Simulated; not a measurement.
# The cost of calculations on NaBr2

NaBr2 has 3 atoms, and is taken here as neutral and with spin multiplicity 2. A run at the CCSD(T)/def2-TZVPP level (128 basis functions) took 34 s, on 4 threads of an Arm Neoverse V1, building on an earlier run. Every run below took under a minute.

Neighbour distances: Na–Br 2.69 Å. Single points, run with an electronic-structure code. Settings: unrestricted; no search from other starts; started from an earlier run. Each one ran with 4 threads of an Arm Neoverse V1.

| Method | Basis | Energy (hartree) | Correlation energy (hartree) | Dipole (D) | Wall time | Notes |
| --- | --- | --- | --- | --- | --- | --- |
| PBE-D4 | def2-TZVP (128 functions) | −5309.78324 | – | 0.11 | 12 s | also forces |
| revPBE-D4 | def2-TZVP (128 functions) | −5310.19327 | – | – | 5.5 s |  |
| r²SCAN-D4 | def2-TZVP (128 functions) | −5310.61040 | – | – | 15 s |  |
| PBE0-D4 | def2-TZVP (128 functions) | −5309.96400 | – | – | 18 s |  |
| B2PLYP | def2-TZVP (128 functions) | −5309.81966 | – | – | 12 s | 19 frozen orbitals |
| CCSD(T) | def2-TZVPP (128 functions) | −5307.48319 | −0.73297 | – | 34 s | 19 frozen orbitals |

No ratio to PBE-D4/def2-TZVP is drawn for the higher levels, since the runs differ in settings.

The CCSD(T)/def2-TZVPP run was launched with `dft run in.yaml --threads 4 --pin off --events-out ev --progress --plain --max-ram 3916MiB`.

Times are wall-clock times, each measured once on a shared host, where other jobs can slow it. The times of the program are those of a development build of December 2026. The results hold for the settings shown, and need not be converged.
